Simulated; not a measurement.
# C2H9BNP: results and run times by method

C2H9BNP (SMILES CNB(C)P) has 14 atoms, and is taken here as neutral and with spin multiplicity 3, which need not be its ground state. A run at the PBE0/def2-SVPD level (176 basis functions) took 9.6 s, on 2 threads of an Intel Xeon 6975P-C (Granite Rapids). Every run below took under ten seconds.

Neighbour distances include: B–P 1.96 Å, C–N 1.45 Å, B–N 1.40 Å, B–C 1.59 Å. Single point, computed with an electronic-structure code. Settings: def2-SVPD (176 functions); unrestricted. PBE0 took 9.6 s on 2 threads of an Intel Xeon 6975P-C (Granite Rapids). Result: energy −501.90666 hartree.

Another geometry was used too. Neighbour distances include: B–P 1.93 Å, C–N 1.45 Å, B–N 1.38 Å, B–C 1.59 Å. Single point, run with an electronic-structure code. Settings: def2-SVP (119 functions); unrestricted; no search from other starts. r²SCAN-D4 took 2.2 s on 2 threads of an Intel Xeon 6975P-C (Granite Rapids). Result: energy −502.08722 hartree.

The PBE0/def2-SVPD run was launched with `dft run input.yaml --threads 2 --pin off --max-ram 4350MiB --events-out events.jsonl --progress --plain --runs-dir runs`.

Each time is the wall time of a single run on a shared host, where other jobs can slow it. The program was a development build of December 2026, and later builds may differ in speed. Unless noted, its times include a search for a lower state from other starts. Results belong to these settings; their convergence is not shown here.
